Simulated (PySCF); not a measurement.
# C7H9FO: results and run times by method

C7H9FO (SMILES CC1CC=C(F)C(=O)C1) has 18 atoms, and is taken here as neutral and with spin multiplicity 1. An NMR calculation at the PBE0/pcSseg-1 level (198 basis functions) took 95 s in PySCF, on 1 thread of an Intel Xeon at 2.5 GHz. Every run below took under five minutes.

Neighbour distances: C–F 1.35 Å, C–O 1.21 Å, C–C 1.33 to 1.53 Å, C–H 1.08 to 1.10 Å. NMR calculations, run with PySCF 2.14.0 (with in-house routines). Settings: pcSseg-1 (198 functions); density fitting. Each one ran with 1 thread of an Intel Xeon at 2.5 GHz.

| Method | Mean C shielding (ppm) | Mean H shielding (ppm) | HOMO–LUMO gap (eV) | Wall time | Notes |
| --- | --- | --- | --- | --- | --- |
| PW91 | 90.1 | 29.00 | 3.30 | 86 s | continuum solvent, chloroform |
| PBE0 | 97.6 | 29.24 | 5.76 | 95 s |  |

No cost ratio is given, since the runs differ in settings.

Times are wall-clock times, each measured once on a shared host, where other jobs can slow it. Results belong to these settings; their convergence is not shown here.
